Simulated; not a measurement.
# How long does r²SCAN take for C4H6BClGe?

C4H6BClGe (SMILES ClC1=CB[C]([GeH3])=C1) has 13 atoms, and is taken here as neutral and with spin multiplicity 1. A run at the r²SCAN-D4/def2-SVP level (150 basis functions) took 7.5 s, on 2 threads of an Intel Xeon at 2.5 GHz (Skylake/Cascade Lake). Every run below took under ten seconds.

Neighbour distances include: Ge–C 1.94 Å, C–Cl 1.71 Å, C–C 1.34 to 1.48 Å, B–C 1.55 to 1.59 Å. Single points, run with an electronic-structure code. Each run used 2 threads of an Intel Xeon at 2.5 GHz (Skylake/Cascade Lake).

| Method | Basis | Energy (hartree) | HOMO–LUMO gap (eV) | Wall time | Notes |
| --- | --- | --- | --- | --- | --- |
| r²SCAN-D4 | def2-SVP (150 functions) | −2717.33534 | 1.94 | 7.5 s | no search from other starts |
| HF | STO-3G (58 functions) | −2683.77535 | – | 1.5 s |  |

No ratio is drawn from the two times, since the runs differ in settings.

The r²SCAN-D4/def2-SVP run was launched with `dft run input.yaml --threads 2 --pin off --max-ram 5220MiB --events-out events.jsonl --progress --plain --runs-dir runs`.

Times are wall-clock times, each measured once on a host shared with other jobs, which makes it rough. The program was a development build of December 2026, and later builds may differ in speed. Unless noted, its times include a search for a lower state from other starts. The results hold for the settings shown, and need not be converged.
